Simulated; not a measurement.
# Timings for C4H4OS2: HF and r²SCAN

C4H4OS2 (SMILES O=[SH]c1cccs1) has 11 atoms, and is taken here as neutral and with spin multiplicity 1. A run at the r²SCAN-D4/def2-SVP level (126 basis functions) needed 2.9 s, on 2 threads of an Intel Xeon at 2.7 GHz. Every run below took under ten seconds.

Neighbour distances include: S–O 1.46 Å, C–S 1.72 to 1.81 Å, C–C 1.36 to 1.41 Å, S–H 1.42 Å. Single points, run with an electronic-structure code. Each run used 2 threads of an Intel Xeon at 2.7 GHz.

| Method | Basis | Energy (hartree) | Wall time | Notes |
| --- | --- | --- | --- | --- |
| r²SCAN-D4 | def2-SVP (126 functions) | −1025.75528 | 2.9 s | no search from other starts |
| HF | STO-3G (47 functions) | −1011.91205 | 0.41 s |  |

No ratio is drawn from the two times, since the runs differ in settings.

The r²SCAN-D4/def2-SVP run was launched with `dft run input.yaml --threads 2 --pin off --max-ram 4350MiB --events-out events.jsonl --progress --plain --runs-dir runs`.

Times are wall-clock times, each measured once on a host shared with other jobs, which makes it rough. The program was a development build of December 2026, and later builds may differ in speed. Unless noted, its times include a search for a lower state from other starts. The results hold for the settings shown, and need not be converged.
